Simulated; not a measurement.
# GaBPH2F at 2 levels of theory: results, times and hardware

GaBPH2F (SMILES B[P-][Ga+][F]) has 6 atoms, and is taken here as neutral and with spin multiplicity 1. A run at the r²SCAN-D4/def2-SVP level (88 basis functions) took 0.74 s, on 2 threads of an Intel Xeon 6975P-C (Granite Rapids). Every run below took under ten seconds.

Neighbour distances: Ga–P 2.38 Å, Ga–F 1.79 Å, B–P 1.79 Å, B–H 1.17 Å. Single points, computed with an electronic-structure code. Each run used 2 threads of an Intel Xeon 6975P-C (Granite Rapids).

| Method | Basis | Energy (hartree) | HOMO–LUMO gap (eV) | Wall time | Notes |
| --- | --- | --- | --- | --- | --- |
| r²SCAN-D4 | def2-SVP (88 functions) | −2391.56344 | 2.17 | 0.74 s | no search from other starts |
| HF | STO-3G (39 functions) | −2361.29376 | – | 0.16 s |  |

No ratio is drawn from the two times, since the runs differ in settings.

The r²SCAN-D4/def2-SVP run was launched with `dft run input.yaml --threads 2 --pin off --max-ram 4350MiB --events-out events.jsonl --progress --plain --runs-dir runs`.

Each time is the wall time of a single run on a host shared with other jobs, which makes it rough. The program was a development build of December 2026, and later builds may differ in speed. Unless noted, its times include a search for a lower state from other starts. The results hold for the settings shown, and need not be converged.
